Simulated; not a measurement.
# Timings for C2H5NOSi: PBE, CCSD(T) and more

C2H5NOSi has 10 atoms, and is taken here as neutral and with spin multiplicity 1. A run at the CCSD(T)/def2-TZVPP level (236 basis functions) needed 5.2 min, on 4 threads of an Intel Xeon at 2.5 GHz, building on an earlier run. Every run below took under ten minutes.

Neighbour distances include: Si–N 1.74 Å, Si–C 1.88 Å, C–O 1.18 Å, C–N 1.21 Å. Single points, run with an electronic-structure code. Settings: no search from other starts. Hardware for each run: 4 threads of an Intel Xeon at 2.5 GHz.

| Method | Basis | Energy (hartree) | Correlation energy (hartree) | HOMO–LUMO gap (eV) | Dipole (D) | Wall time | Notes |
| --- | --- | --- | --- | --- | --- | --- | --- |
| PBE-D4 | def2-TZVP (191 functions) | −498.44906 | – | 6.56 | 2.68 | 4.8 s | started from an earlier run; also forces |
| B97M-V | def2-TZVP (191 functions) | −498.73290 | – | 7.17 | – | 12 s | started from an earlier run |
| r²SCAN-D4 | def2-TZVP (191 functions) | −498.70026 | – | 7.26 | – | 6.6 s | started from an earlier run |
| HF | 6-31++G** (124 functions) | −496.94358 | – | – | – | 3.4 s |  |
| CAM-B3LYP-D4 | def2-TZVP (191 functions) | −498.75672 | – | 11.10 | – | 9.0 s | started from an earlier run |
| HSE06-D4 | def2-TZVP (191 functions) | −498.46153 | – | 8.03 | – | 8.5 s | started from an earlier run |
| PBE0-D4 | def2-TZVP (191 functions) | −498.47901 | – | 8.80 | – | 6.5 s | started from an earlier run |
| PBE-QIDH | def2-TZVP (191 functions) | −498.34994 | – | – | – | 15 s | 9 frozen orbitals; started from an earlier run |
| MP2 | def2-TZVP (191 functions) | −497.90112 | −0.85490 | – | – | 8.0 s | 9 frozen orbitals; started from an earlier run |
| RPA@PBE | def2-TZVP (191 functions) | −498.35765 | −1.37424 | – | – | 9.5 s | 9 frozen orbitals; started from an earlier run |
| CCSD(T) | def2-TZVPP (236 functions) | −497.98275 | −0.93510 | – | – | 5.2 min | 9 frozen orbitals; started from an earlier run |

No ratio to PBE-D4/def2-TZVP is drawn for the higher levels, since the runs differ in settings.

The CCSD(T)/def2-TZVPP run was launched with `dft run in.yaml --threads 4 --pin off --events-out ev --progress --plain --max-ram 3916MiB`.

Times are wall-clock times, each measured once on a shared host, where other jobs can slow it. The program was a development build of December 2026, and later builds may differ in speed. The results hold for the settings shown, and need not be converged.
